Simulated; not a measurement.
# What r²SCAN and PBE0 cost for BSi2H5F2

BSi2H5F2 (SMILES F[Si+](F)[BH2-][SiH3]) has 10 atoms, and is taken here as neutral and with spin multiplicity 3, which need not be its ground state. A run at the PBE0/def2-TZVPD level (248 basis functions) took 9.0 s, on 2 threads of an Intel Xeon 6975P-C (Granite Rapids). Every run below took under ten seconds.

Neighbour distances: Si–F 1.61 Å, B–Si 1.88 to 2.06 Å, Si–H 1.50 Å, B–H 1.21 Å. Single point, run with an electronic-structure code. Settings: def2-TZVPD (248 functions); unrestricted. PBE0 took 9.0 s on 2 threads of an Intel Xeon 6975P-C (Granite Rapids). Result: energy −806.12283 hartree.

Another geometry was used too. Neighbour distances: Si–F 1.61 Å, B–Si 1.89 to 2.02 Å, Si–H 1.47 to 1.48 Å, B–H 1.19 Å. Single point, run with an electronic-structure code. Settings: def2-SVP (103 functions); unrestricted; no search from other starts. r²SCAN-D4 took 2.0 s on 2 threads of an Intel Xeon 6975P-C (Granite Rapids). Result: energy −805.93339 hartree.

The PBE0/def2-TZVPD run was launched with `dft run input.yaml --threads 2 --pin off --max-ram 4350MiB --events-out events.jsonl --progress --plain --runs-dir runs`.

Times are wall-clock times, each measured once on a shared host, where other jobs can slow it. The times of the program are those of a development build of December 2026. Unless noted, its times include a search for a lower state from other starts. Results belong to these settings; their convergence is not shown here.
